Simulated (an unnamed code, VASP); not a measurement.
# How long does HSE06 take for MgTiO3?

The system is a crystal of composition MgTiO3. A run at the HSE06 level (5 atoms, 4×4×4 k mesh) needed 33 s in the unnamed code, on one NVIDIA H100 GPU and 2 threads of an AMD EPYC 7R13 (Zen 3).

Cell: 5 atoms, space group Pm-3m, edges of 3.807 Å, angles of 90°, 11.03 Å³ per atom. Single point with forces, stress and bands on a path, computed with the unnamed code. Settings: plane waves to 420 eV with PAW; a 4×4×4 k mesh; no spin polarisation. HSE06 took 33 s on one NVIDIA H100 GPU and 2 threads of an AMD EPYC 7R13 (Zen 3). Result: gap 3.13 eV, pressure −2.1 GPa.

Starting cell: 5 atoms, space group Pm-3m, edges of 3.820 Å, angles of 90°, 11.15 Å³ per atom. Relaxation of cell and atoms, run with VASP 6.6.1. Settings: plane waves to 660 eV with PAW (Mg, O, Ti_sv); an 8×8×8 k mesh; no spin polarisation; r²SCAN+U (U = 4 eV on Ti) with 1 MPI rank on an Intel Xeon Platinum 8488C (Sapphire Rapids). Result: relaxed volume 11.31 Å³/atom, gap 2.30 eV.

r²SCAN+U includes a first relaxation with PBE.

Each step of the r²SCAN+U run was launched with `mpirun -np 1 vasp_std > vasp.out`.

Each time is the wall time of a single run on a shared host, where other jobs can slow it. Other jobs may have used the GPU too. The times of the unnamed code are those of a development build of December 2026. Gaps are read on the k mesh, which can miss the band edges. Results belong to these settings; their convergence is not shown here.
